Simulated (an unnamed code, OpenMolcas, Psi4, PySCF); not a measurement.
# How long does CCSD(T) take for C2H5N?

C2H5N has 8 atoms, and is taken here with a charge of +1 and with spin multiplicity 2. A run at the CCSD(T)/def2-QZVPP level (321 basis functions) needed 12 s in the unnamed code, on one NVIDIA H100 GPU and 2 threads of an AMD EPYC 7R13 (Zen 3).

Neighbour distances: C–N 1.46 Å, C–C 1.47 Å, N–H 1.01 Å, C–H 1.08 to 1.09 Å. Single points, run with the unnamed code. Settings: unrestricted.

| Method | Basis | Energy (hartree) | Correlation energy (hartree) | Wall time | Hardware | Notes |
| --- | --- | --- | --- | --- | --- | --- |
| BLYP | def2-SVPD (100 functions) | −133.41441 | – | 6.9 s | 1 thread, Arm Neoverse V2 |  |
| PBE | def2-SVPD (100 functions) | −133.30350 | – | 6.3 s | 1 thread, Arm Neoverse V2 |  |
| r²SCAN | def2-SVPD (100 functions) | −133.39220 | – | 12 s | 1 thread, Arm Neoverse V2 |  |
| HF | def2-SVPD (100 functions) | −132.63324 | – | 3.3 s | 1 thread, Arm Neoverse V2 |  |
| B3LYP | def2-SVPD (100 functions) | −133.47437 | – | 9.0 s | 1 thread, Arm Neoverse V2 |  |
| PBE0 | def2-SVPD (100 functions) | −133.31674 | – | 9.3 s | 1 thread, Arm Neoverse V2 |  |
| ωB97M-V | def2-SVPD (100 functions) | −133.40066 | – | 61 s | 1 thread, Arm Neoverse V2 |  |
| B2PLYP | def2-SVPD (100 functions) | −133.32630 | – | 9.6 s | 1 thread, Arm Neoverse V2 | 3 frozen orbitals |
| MP2 | def2-SVPD (100 functions) | −133.05179 | −0.41854 | 3.6 s | 1 thread, Arm Neoverse V2 | 3 frozen orbitals |
| RPA@PBE | def2-SVPD (100 functions) | −133.31985 | −0.72158 | 12 s | 1 thread, Arm Neoverse V2 | 3 frozen orbitals |
| CCSD(T) | def2-SVPD (100 functions) | −133.10819 | −0.47495 | 61 s | 1 thread, Arm Neoverse V2 | 3 frozen orbitals |
| CCSD(T) | def2-QZVPP (321 functions) | −133.36696 | −0.58150 | 12 s | 1 × NVIDIA H100 + 2 threads, AMD EPYC 7R13 (Zen 3) | 3 frozen orbitals |

No ratio to PBE/def2-SVPD is drawn for the higher levels, because of different hardware or settings or searches for a lower state. MP2/def2-SVPD gives 88 % of the correlation energy of CCSD(T)/def2-SVPD.

The geometry is the same as above. Single points, run with Psi4 1.11. Settings: def2-SVPD (100 functions); unrestricted.

| Method | Energy (hartree) | Correlation energy (hartree) | Hardware | Notes |
| --- | --- | --- | --- | --- |
| PBE | −133.30350 | – | 1 thread, Intel Xeon at 2.7 GHz |  |
| r²SCAN | −133.39220 | – | 1 thread, Intel Xeon Platinum 8488C (Sapphire Rapids) | also forces |
| HF | −132.63324 | – | 1 thread, Intel Xeon Platinum 8375C (Ice Lake) | also forces |
| ωB97M-V | −133.40066 | – | 1 thread, Intel Xeon 6975P-C (Granite Rapids) |  |
| DSD-PBEP86 | −133.18526 | – | 1 thread, Intel Xeon 6975P-C (Granite Rapids) | 3 frozen orbitals; density fitting for correlation |
| MP2 | −133.05179 | −0.41854 | 1 thread, Intel Xeon Platinum 8375C (Ice Lake) | 3 frozen orbitals |
| MP3 | −133.08426 | −0.45101 | 1 thread, Intel Xeon 6975P-C (Granite Rapids) | 3 frozen orbitals |
| CCSD | −133.09246 | −0.45922 | 1 thread, Intel Xeon Platinum 8488C (Sapphire Rapids) | 3 frozen orbitals |

No ratio to PBE is drawn for the higher levels, since the runs differ in hardware and settings. MP2 gives 91 % of the correlation energy of CCSD.

The geometry is the same as above. Single points, computed with PySCF 2.14.0. Settings: def2-SVPD (100 functions); unrestricted. Hardware for each run: 1 thread of an Arm Neoverse V1.

| Method | Energy (hartree) | Correlation energy (hartree) | Notes |
| --- | --- | --- | --- |
| PBE | −133.30350 | – |  |
| r²SCAN | −133.39220 | – |  |
| B3LYP | −133.47437 | – |  |
| B2PLYP | −133.32630 | – | 3 frozen orbitals |
| CCSD(T) | −133.10819 | −0.47495 | 3 frozen orbitals |

The geometry is the same as above. Single points, computed with OpenMolcas 26.06. Settings: def2-SVPD (100 functions); unrestricted. Each run used 1 thread of an Arm Neoverse V2.

| Method | Energy (hartree) |
| --- | --- |
| PBE | −133.30350 |
| r²SCAN | −133.39219 |
| HF | −132.63324 |
| B3LYP | −133.47437 |

The CCSD(T)/def2-QZVPP run was launched with `dft run in.yaml --threads 2 --pin off --events-out ev --progress --plain --max-ram 22528MiB --backend cuda --devices 0, --max-vram 18GiB`.

Times are wall-clock times, each measured once on a host shared with other jobs, which makes it rough. Other jobs may have used the GPU too. The unnamed code was a development build of December 2026, and later builds may differ in speed. Unless noted, its times include a search for a lower state from other starts. The results hold for the settings shown, and need not be converged.
